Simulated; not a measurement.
# How long does r²SCAN take for As6Se?

As6Se has 7 atoms, and is taken here as neutral and with spin multiplicity 3, which need not be its ground state. A run at the r²SCAN-D4/def2-SVP level (224 basis functions) finished in 48 s, on 4 threads of an Arm Neoverse V1, building on an earlier run. Every run below took under a minute.

Neighbour distances: As–Se 2.35 Å, As–As 2.44 to 2.51 Å. Single points, computed with an electronic-structure code. Settings: def2-SVP (224 functions); unrestricted; no search from other starts. Each run used 4 threads of an Arm Neoverse V1.
- PBE-D4: 15 s; energy −15812.67245 hartree
- r²SCAN-D4 (started from an earlier run): 48 s; energy −15814.97362 hartree

No ratio is drawn from the two times, since the runs differ in settings.

The r²SCAN-D4 run was launched with `dft run in.yaml --threads 4 --pin off --events-out ev --progress --plain --max-ram 4787MiB`.

Each time is the wall time of a single run on a host shared with other jobs, which makes it rough. The times of the program are those of a development build of December 2026. Results belong to these settings; their convergence is not shown here.
